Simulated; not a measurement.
# What PBE and CCSD(T) cost for C2H2Se

C2H2Se has 5 atoms, and is taken here with a charge of +1 and with spin multiplicity 2. A run at the CCSD(T)/def2-TZVPP level (138 basis functions) finished in 87 s, on 2 threads of an Arm Neoverse V1. Every run below took under five minutes.

Neighbour distances: C–Se 1.69 Å, C–C 1.30 Å, C–H 1.08 Å. Single points, computed with an electronic-structure code. Settings: unrestricted. Each one ran with 2 threads of an Arm Neoverse V1.

| Method | Basis | Energy (hartree) | Correlation energy (hartree) | Wall time | Notes |
| --- | --- | --- | --- | --- | --- |
| PBE-D4 | def2-TZVPP (138 functions) | −2478.16627 | – | 2.4 s |  |
| r²SCAN-D4 | def2-TZVPP (138 functions) | −2478.56535 | – | 6.0 s |  |
| B3LYP-D4 | def2-TZVPP (138 functions) | −2478.66369 | – | 3.4 s |  |
| PBE0-D4 | def2-TZVPP (138 functions) | −2478.24000 | – | 3.5 s |  |
| ωB97M-V | def2-TZVPP (138 functions) | −2478.44885 | – | 13 s |  |
| B2PLYP | def2-TZVPP (138 functions) | −2478.17336 | – | 8.0 s | 11 frozen orbitals |
| MP2 | def2-QZVPP (263 functions) | −2477.31662 | −0.82983 | 32 s | 11 frozen orbitals |
| CCSD(T) | def2-TZVPP (138 functions) | −2477.01062 | −0.57430 | 87 s | 11 frozen orbitals |

No ratio to PBE-D4/def2-TZVPP is drawn for the higher levels, because of different settings or searches for a lower state. ⟨S²⟩ of the unrestricted determinant reaches 1.13, against 0.75 for a pure spin state.

The CCSD(T)/def2-TZVPP run was launched with `dft run in.yaml --threads 2 --pin off --events-out ev --progress --plain --max-ram 4352MiB`.

Each time is the wall time of a single run on a shared host, where other jobs can slow it. The times of the program are those of a development build of December 2026. Unless noted, its times include a search for a lower state from other starts. The results hold for the settings shown, and need not be converged.
